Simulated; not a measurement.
How long does CCSD(T) take for GeNHCl2?

GeNHCl2 has 5 atoms, and is taken here as neutral and with spin multiplicity 1. A run at the CCSD(T)/def2-TZVPP level (177 basis functions) finished in 7.0 s, on 8 threads of an AMD EPYC 9R45 (Zen 5). Every run below took under ten seconds.

Neighbour distances: Ge–Cl 2.10 to 2.13 Å, Ge–N 1.70 Å, N–H 1.02 Å. The geometry need not be a minimum. Single points, computed with an electronic-structure code. Hardware for each run: 8 threads of an AMD EPYC 9R45 (Zen 5).

Method     Basis                       Energy (hartree)  Correlation energy (hartree)  HOMO–LUMO gap (eV)  Wall time  Notes
BLYP-D4    def2-TZVPP (177 functions)  −3052.90695       –                             –                   0.40 s
PBE-D4     def2-TZVPP (177 functions)  −3052.11046       –                             –                   0.40 s
B97M-V     def2-TZVPP (177 functions)  −3052.21566       –                             –                   1.1 s
r²SCAN-D4  def2-TZVPP (177 functions)  −3052.75582       –                             –                   0.70 s
B3LYP-D4   def2-TZVPP (177 functions)  −3052.93099       –                             –                   0.50 s
PBE0-D4    def2-TZVPP (177 functions)  −3052.22736       –                             5.67                0.55 s
ωB97M-V    def2-TZVPP (177 functions)  −3052.67257       –                             –                   1.2 s
PBE-QIDH   def2-TZVPP (177 functions)  −3051.71959       –                             –                   0.90 s     20 frozen orbitals
MP2        def2-QZVPP (316 functions)  −3050.69716       −1.15020                      –                   2.3 s      20 frozen orbitals
RPA@PBE    def2-TZVPP (177 functions)  −3050.70836       −1.30043                      –                   1.0 s      20 frozen orbitals
CCSD(T)    def2-TZVPP (177 functions)  −3050.37324       −0.89712                      –                   7.0 s      20 frozen orbitals

On like hardware and at like settings, ωB97M-V/def2-TZVPP took about 1.1 times as long as B97M-V/def2-TZVPP, RPA@PBE/def2-TZVPP about as long and CCSD(T)/def2-TZVPP about 6.7 times. No ratio to B97M-V/def2-TZVPP is drawn for the other higher levels, because of different settings or a very short run.

The CCSD(T)/def2-TZVPP run was launched with:
    dft run in.yaml --threads 8 --pin off --events-out ev --progress --plain --max-ram 19148MiB

Times are wall-clock times, each measured once on a host shared with other jobs, which makes it rough. The times of the program are those of a development build of December 2026. Unless noted, its times include a search for a lower state from other starts. The results hold for the settings shown, and need not be converged.
